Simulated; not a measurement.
# In32HO47 at 3 levels of theory: results, times and hardware

The system is a supercell of composition In32HO47 with a charge of −1 per cell. A run at the HSE06 level (80 atoms, 1×1×1 k mesh) needed 15 s, on one NVIDIA H100 GPU and 4 threads of an AMD EPYC 7R13 (Zen 3), building on an earlier run.

Cell: 80 atoms, edges of 10.289 Å, angles of 90°, 13.61 Å³ per atom. Single points with forces, computed with an electronic-structure code. Settings: no spin polarisation. Hardware for each run: one NVIDIA H100 GPU and 4 threads of an AMD EPYC 7R13 (Zen 3).
- PBE (plane waves to 420 eV with PAW (an earlier set); 2×2×2 shifted mesh; started from an earlier run; also populations and analysis of states): 7.7 s; gap 1.07 eV, largest force 0.079 eV/Å
- r²SCAN (plane waves to 500 eV with PAW (an earlier set); 1×1×1 mesh): 3.5 s; gap 2.35 eV, largest force 0.208 eV/Å
- HSE06 (plane waves to 420 eV with PAW (an earlier set); 1×1×1 mesh; started from an earlier run; also populations and analysis of states): 15 s; gap 2.57 eV, largest force 0.325 eV/Å

No ratio to PBE is drawn for r²SCAN or HSE06, since the runs differ in settings. At one k point in this cell, the results of HSE06 may be off.

Each time is the wall time of a single run on a host shared with other jobs, which makes it rough. Other jobs may have used the GPU too. The program was a development build of December 2026, and later builds may differ in speed. Gaps lie between the cell's highest filled and lowest empty level on the k mesh. The results hold for the settings shown, and need not be converged.
